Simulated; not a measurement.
# How long does HSE06 take for TiAl14N16?

The system is a supercell of composition TiAl14N16 with a charge of −2 per cell. A run at the HSE06 level (31 atoms, 1×1×1 shifted k mesh) finished in 4.5 s, on 8 threads of an AMD EPYC 9R45 (Zen 5), building on an earlier run. Every run below took under ten seconds.

Cell: 31 atoms, edges of 6.260, 6.260 and 10.035 Å, angles of 90°, 90° and 120°, 10.98 Å³ per atom. Single points with forces, computed with an electronic-structure code. Settings: a 1×1×1 shifted k mesh; no spin polarisation. Each run used 8 threads of an AMD EPYC 9R45 (Zen 5).
- LDA (plane waves to 420 eV with PAW (an earlier set)): 0.69 s; gap 2.01 eV, largest force 0.433 eV/Å
- PBE (plane waves to 550 eV with PAW (an earlier set)): 0.86 s; gap 2.09 eV, largest force 0.019 eV/Å
- r²SCAN (plane waves to 500 eV with PAW (an earlier set)): 1.3 s; gap 2.40 eV, largest force 0.281 eV/Å
- HSE06 (plane waves to 420 eV with PAW (an earlier set); started from an earlier run; also populations and analysis of states): 4.5 s; gap 3.53 eV, largest force 0.598 eV/Å

No ratio to PBE is drawn for r²SCAN or HSE06, since the runs differ in settings. From LDA to HSE06 the gap goes from 2.01 to 3.53 eV.

The HSE06 run was launched with `dft run input.yaml --threads 8 --pin off --max-ram 18841MiB --backend cpu --events-out ev --progress --plain --runs-dir out`.

Each time is the wall time of a single run on a shared host, where other jobs can slow it. The times of the program are those of a development build of December 2026. Gaps lie between the cell's highest filled and lowest empty level on the k mesh. The 1×1×1 mesh is coarse, and a denser one would cost more. The results hold for the settings shown, and need not be converged.
